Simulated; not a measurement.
The cost of calculations on Ge2Te5

Ge2Te5 has 7 atoms, and is taken here as neutral and with spin multiplicity 1. A run at the MP2/def2-SVP level (194 basis functions) needed 12 s, on 4 threads of an Arm Neoverse V1, building on an earlier run. Every run below took under a minute.

Neighbour distances: Te–Te 2.76 to 3.17 Å, Ge–Te 2.73 to 2.80 Å, Ge–Ge 2.58 Å. Single points, run with an electronic-structure code. Settings: no search from other starts; core potential; started from an earlier run. Hardware for each run: 4 threads of an Arm Neoverse V1.

Method     Basis                      Energy (hartree)  Correlation energy (hartree)  HOMO–LUMO gap (eV)  Dipole (D)  Wall time  Notes
PBE-D4     def2-TZVP (346 functions)  −5493.71070       –                             1.12                0.52        11 s       also forces
r²SCAN-D4  def2-TZVP (346 functions)  −5494.83080       –                             1.30                –           21 s
HF         def2-TZVP (346 functions)  −5485.86073       –                             7.04                –           26 s
PBE0-D4    def2-TZVP (346 functions)  −5493.87443       –                             2.53                –           32 s
PBE-QIDH   def2-TZVP (346 functions)  −5492.36924       –                             –                   –           52 s       38 frozen orbitals
MP2        def2-SVP (194 functions)   −5486.31849       −1.04669                      –                   –           12 s       38 frozen orbitals

No ratio to PBE-D4/def2-TZVP is drawn for the higher levels, since the runs differ in settings.

The MP2/def2-SVP run was launched with:
    dft run in.yaml --threads 4 --pin off --events-out ev --progress --plain --max-ram 4787MiB

Times are wall-clock times, each measured once on a shared host, where other jobs can slow it. The program was a development build of December 2026, and later builds may differ in speed. The results hold for the settings shown, and need not be converged.
